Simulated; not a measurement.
# The cost of calculations on B4N3

B4N3 has 7 atoms, and is taken here as neutral and with spin multiplicity 2. A run at the CCSD(T)/def2-SVP level (98 basis functions) finished in 6.5 s, on 4 threads of an AMD EPYC 9R45 (Zen 5), building on an earlier run. Every run below took under ten seconds.

Neighbour distances: B–N 1.31 to 1.33 Å. Single points, computed with an electronic-structure code. Settings: unrestricted; no search from other starts; started from an earlier run. Each run used 4 threads of an AMD EPYC 9R45 (Zen 5).

| Method | Basis | Energy (hartree) | Correlation energy (hartree) | Wall time | Notes |
| --- | --- | --- | --- | --- | --- |
| PBE-D4 | def2-TZVP (217 functions) | −263.40558 | – | 1.2 s | also forces |
| r²SCAN-D4 | def2-TZVP (217 functions) | −263.58832 | – | 2.0 s |  |
| PBE0-D4 | def2-TZVP (217 functions) | −263.39976 | – | 2.1 s |  |
| r²SCAN0-D4 | def2-TZVP (217 functions) | −263.53994 | – | 5.5 s |  |
| ωB97M-V | def2-TZVP (217 functions) | −263.64556 | – | 9.0 s |  |
| CCSD(T) | def2-SVP (98 functions) | −262.67424 | −0.76884 | 6.5 s | 7 frozen orbitals |

No ratio to PBE-D4/def2-TZVP is drawn for the higher levels, since the runs differ in settings.

The CCSD(T)/def2-SVP run was launched with `dft run in.yaml --threads 4 --pin off --events-out ev --progress --plain --max-ram 4787MiB`.

Times are wall-clock times, each measured once on a host shared with other jobs, which makes it rough. The times of the program are those of a development build of December 2026. The results hold for the settings shown, and need not be converged.
